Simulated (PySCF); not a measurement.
# C3H5O2 at 2 levels of theory: results, times and hardware

C3H5O2 (SMILES CCO[C]=O) has 10 atoms, and is taken here as neutral and with spin multiplicity 2. A run at the PBE0-D3(BJ)/def2-TZVP level (185 basis functions) finished in 20 s in PySCF, on 1 thread of an Arm Neoverse N1. Every run below took under a minute.

Neighbour distances: C–O 1.19 to 1.45 Å, C–C 1.51 Å, C–H 1.10 Å. Single points, computed with PySCF 2.14.0 (with in-house routines). Settings: def2-TZVP (185 functions); unrestricted; density fitting. Each one ran with 1 thread of an Arm Neoverse N1.
- OPBE: 28 s; energy −267.69811 hartree, dipole 2.79 D
- PBE0-D3(BJ): 20 s; energy −267.52873 hartree, dipole 2.87 D

With matching settings and hardware, PBE0-D3(BJ) took about 0.72 times as long as OPBE. A ratio under one can come from fewer iterations or a quieter host.

Times are wall-clock times, each measured once on a shared host, where other jobs can slow it. The results hold for the settings shown, and need not be converged.
